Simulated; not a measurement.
# Hf2ZrGe2: results and run times by method

The system is a crystal of composition Hf2ZrGe2. A run at the r²SCAN level (5 atoms, 10×10×10 k mesh) took 37 s, on 1 thread of an AMD EPYC 9R45 (Zen 5). Every run below took under a minute.

Starting cell: 5 atoms, space group Immm, edges of 5.416 Å, angles of 138.4°, 119° and 76.6°, 18.00 Å³ per atom. Relaxation of cell and atoms, run with an electronic-structure code. Settings: plane waves to 420 eV with PAW; a 5×5×5 k mesh; no spin polarisation. PBE took 19 s on 1 thread of an AMD EPYC 9R45 (Zen 5). Result: relaxed volume 19.47 Å³/atom, no gap.

Another cell: 5 atoms, space group Immm, edges of 5.400 Å, angles of 136.1°, 111.8° and 84.7°, 19.52 Å³ per atom. Single point with forces and stress, computed with an electronic-structure code. Settings: plane waves to 500 eV with PAW; a 10×10×10 k mesh; no spin polarisation. r²SCAN took 37 s on 1 thread of an AMD EPYC 9R45 (Zen 5). Result: no gap, pressure −1.7 GPa, largest force 0.067 eV/Å.

The r²SCAN run was launched with `dft run input.yaml --threads 1 --pin off --max-ram 2560MiB --backend cpu --events-out ev --progress --plain --runs-dir out`.

Each time is the wall time of a single run on a host shared with other jobs, which makes it rough. The program was a development build of December 2026, and later builds may differ in speed. Results belong to these settings; their convergence is not shown here.
